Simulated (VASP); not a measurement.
# What PBE and r²SCAN cost for CdTlO2Cl

The system is a crystal of composition CdTlO2Cl. A run at the r²SCAN level (10 atoms, 4×6×5 k mesh) took 23 min in VASP, with 1 MPI rank on an Intel Xeon.

Cell: 10 atoms, space group P2_1/m, edges of 7.469, 4.075 and 5.964 Å, angles of 90°, 101.5° and 90°, 17.78 Å³ per atom. Single point with forces and stress, run with VASP 6.6.1. Settings: plane waves to 660 eV with PAW (Cd, Cl, O, Tl_d); a 4×6×5 k mesh; no spin polarisation. r²SCAN took 23 min with 1 MPI rank on an Intel Xeon. Result: no gap, pressure 5.2 GPa, largest force 1.097 eV/Å.

The forces show that the atoms are well away from equilibrium. The time of r²SCAN includes a first step with PBE, which took 7.8 min.

Another cell: 10 atoms, space group P2_1/m, edges of 7.512, 4.098 and 5.999 Å, angles of 90°, 101.5° and 90°, 18.10 Å³ per atom. Single point with forces and stress, run with VASP 6.6.1. Settings: plane waves to 600 eV with PAW (Cd, Cl, O, Tl_d); a 4×8×5 k mesh; no spin polarisation. PBE took 8.0 min with 1 MPI rank on an AMD EPYC (Zen 5). Result: no gap, pressure 6.7 GPa, largest force 0.902 eV/Å.

The forces show that the atoms are well away from equilibrium.

Each step of the r²SCAN run was launched with `mpirun -np 1 vasp_std > vasp.out`.

Times are wall-clock times, each measured once on a shared host, where other jobs can slow it. Results belong to these settings; their convergence is not shown here.
